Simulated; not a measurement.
What PBE and CCSD(T) cost for CH5FNOSi

CH5FNOSi (SMILES CO[Si](N)F) has 10 atoms, and is taken here as neutral and with spin multiplicity 2. A run at the CCSD(T)/def2-TZVPP level (236 basis functions) needed 11 s, on one NVIDIA H100 GPU and 2 threads of an AMD EPYC 7R13 (Zen 3). Every run below took under a minute.

Neighbour distances include: Si–F 1.61 Å, Si–O 1.63 Å, Si–N 1.72 Å, C–O 1.42 Å. Single points, computed with an electronic-structure code. Settings: unrestricted.

Method     Basis                       Energy (hartree)  Correlation energy (hartree)  Dipole (D)  Wall time  Hardware                                            Notes
PBE-D4     def2-TZVPP (236 functions)  −560.20266        –                             2.30        4.8 s      2 threads, AMD EPYC 7R13 (Zen 3)                    also forces
r²SCAN-D4  def2-TZVPP (236 functions)  −560.48990        –                             2.29        9.5 s      2 threads, AMD EPYC 7R13 (Zen 3)                    also forces
B3LYP-D4   def2-TZVPP (236 functions)  −560.67899        –                             2.29        7.5 s      2 threads, AMD EPYC 7R13 (Zen 3)                    also forces
PBE0-D4    def2-TZVPP (236 functions)  −560.23822        –                             –           6.5 s      2 threads, AMD EPYC 7R13 (Zen 3)
ωB97M-V    def2-TZVPP (236 functions)  −560.53211        –                             2.25        19 s       2 threads, AMD EPYC 7R13 (Zen 3)                    also forces
B2PLYP     def2-TZVPP (236 functions)  −560.34471        –                             –           10 s       2 threads, AMD EPYC 7R13 (Zen 3)                    9 frozen orbitals
MP2        def2-QZVPP (448 functions)  −559.76784        −1.04593                      –           3.3 s      1 × NVIDIA H100 + 2 threads, AMD EPYC 7R13 (Zen 3)  9 frozen orbitals
CCSD(T)    def2-TZVPP (236 functions)  −559.72727        −1.02863                      –           11 s       1 × NVIDIA H100 + 2 threads, AMD EPYC 7R13 (Zen 3)  9 frozen orbitals

No ratio to PBE-D4/def2-TZVPP is drawn for the higher levels, because of different hardware or settings or searches for a lower state.

Neighbour distances at the start include: Si–F 1.63 Å, Si–O 1.61 Å, Si–N 1.73 Å, C–O 1.41 Å. Geometry optimisation, run with an electronic-structure code. Settings: def2-TZVP (191 functions); unrestricted. PBE0-D4 took 26 s on one NVIDIA H100 GPU and 2 threads of an AMD EPYC 7R13 (Zen 3). Result: energy −560.23533 hartree, dipole 2.31 D.

The CCSD(T)/def2-TZVPP run was launched with:
    dft run in.yaml --threads 2 --pin off --events-out ev --progress --plain --max-ram 22528MiB --backend cuda --devices 0, --max-vram 18GiB

Each time is the wall time of a single run on a host shared with other jobs, which makes it rough. Other jobs may have used the GPU too. The program was a development build of December 2026, and later builds may differ in speed. Unless noted, its times include a search for a lower state from other starts. The results hold for the settings shown, and need not be converged.
